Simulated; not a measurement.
# Timings for C9H5FMoO3: PBE, RPA@PBE and more

C9H5FMoO3 has 19 atoms, and is taken here as neutral and with spin multiplicity 3, which need not be its ground state. A run at the RPA@PBE/def2-TZVP level (473 basis functions) took 6.0 s, on one NVIDIA H100 GPU and 2 threads of an AMD EPYC 7R13 (Zen 3), building on an earlier run. Every run below took under ten seconds.

Neighbour distances include: Mo–C 1.97 to 2.87 Å, C–F 1.34 Å, C–O 1.17 Å, C–C 1.39 to 1.45 Å. Single points, computed with an electronic-structure code. Settings: def2-TZVP (473 functions); unrestricted; no search from other starts; core potential; started from an earlier run. Each run used one NVIDIA H100 GPU and 2 threads of an AMD EPYC 7R13 (Zen 3).

| Method | Energy (hartree) | Correlation energy (hartree) | Wall time | Notes |
| --- | --- | --- | --- | --- |
| LDA | −734.52163 | – | 2.6 s | density fitting |
| PBE-D4 | −739.31073 | – | 3.0 s | density fitting |
| r²SCAN-D4 | −739.70348 | – | 4.4 s | density fitting |
| B3LYP-D4 | −740.04189 | – | 3.1 s | density fitting |
| PBE0-D4 | −739.24872 | – | 3.2 s | density fitting |
| r²SCAN0-D4 | −739.53119 | – | 5.5 s | density fitting |
| MP2 | −738.33063 | −2.80999 | 4.1 s | 13 frozen orbitals |
| RPA@PBE | −739.51277 | −4.18159 | 6.0 s | 13 frozen orbitals |

No ratio to PBE-D4 is drawn for the higher levels, because of different settings or a start from an earlier run.

The RPA@PBE run was launched with `dft run in.yaml --threads 2 --pin off --events-out ev --progress --plain --max-ram 22528MiB --backend cuda --devices 0, --max-vram 18GiB`.

Times are wall-clock times, each measured once on a host shared with other jobs, which makes it rough. Other jobs may have used the GPU too. The times of the program are those of a development build of December 2026. Results belong to these settings; their convergence is not shown here.
